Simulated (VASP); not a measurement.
# Timings for GdAl2: PBE and r²SCAN

The system is a crystal of composition GdAl2. A run at the r²SCAN level (6 atoms, 8×8×8 k mesh) took 75 min in VASP, with 1 MPI rank on an Intel Xeon.

Cell: 6 atoms, space group Fd-3m, edges of 5.575 Å, angles of 60°, 20.42 Å³ per atom. Single points with populations, computed with VASP 6.6.1. Settings: spin-polarised.
- PBE (plane waves to 600 eV with PAW (Al, Gd); 4×4×4 mesh; also fields on a grid): 4.5 min with 1 MPI rank on an Intel Xeon Platinum 8559C (Emerald Rapids); no gap, pressure 1.2 GPa, net moment 0.00 μB
- r²SCAN (plane waves to 800 eV with PAW (Al, Gd); 8×8×8 mesh): 75 min with 1 MPI rank on an Intel Xeon; no gap, pressure −0.1 GPa, net moment 15.09 μB

No ratio is drawn from the two times, since the runs differ in hardware and settings. The time of r²SCAN includes a first step with PBE, which took 46 min.

Each step of the r²SCAN run was launched with `mpirun -np 1 vasp_std > vasp.out`.

Times are wall-clock times, each measured once on a shared host, where other jobs can slow it. The results hold for the settings shown, and need not be converged.
